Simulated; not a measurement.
# The cost of calculations on C6H6OSi

C6H6OSi (SMILES C#C[Si]1(O)C=CC=C1) has 14 atoms, and is taken here as neutral and with spin multiplicity 1. A run at the CCSD(T)/def2-SVP level (146 basis functions) finished in 35 s, on 4 threads of an Arm Neoverse V1. Every run below took under a minute.

Neighbour distances include: Si–O 1.68 Å, Si–C 1.84 to 1.89 Å, C–C 1.23 to 1.49 Å, O–H 0.97 Å. Single points, computed with an electronic-structure code. Each one ran with 4 threads of an Arm Neoverse V1.

| Method | Basis | Energy (hartree) | Correlation energy (hartree) | Wall time | Notes |
| --- | --- | --- | --- | --- | --- |
| MP2 | def2-TZVPP (343 functions) | −595.87134 | −1.27809 | 13 s | 12 frozen orbitals |
| CCSD(T) | def2-SVP (146 functions) | −595.26926 | −1.13687 | 35 s | 12 frozen orbitals |

No ratio is drawn from the two times, since the runs differ in settings.

Another geometry was used too. Neighbour distances include: Si–O 1.63 Å, Si–C 1.86 to 1.89 Å, C–C 1.20 to 1.46 Å, O–H 0.95 Å. Single point, run with an electronic-structure code. Settings: def2-SVP (146 functions); no search from other starts. r²SCAN-D4 took 4.5 s on 2 threads of an Arm Neoverse V1. Result: energy −596.38767 hartree, HOMO–LUMO gap 3.34 eV.

The CCSD(T)/def2-SVP run was launched with `dft run input.yaml --threads 4 --pin off --max-ram 7830MiB --events-out events.jsonl --progress --plain --runs-dir runs`.

Times are wall-clock times, each measured once on a host shared with other jobs, which makes it rough. The program was a development build of December 2026, and later builds may differ in speed. Unless noted, its times include a search for a lower state from other starts. Results belong to these settings; their convergence is not shown here.
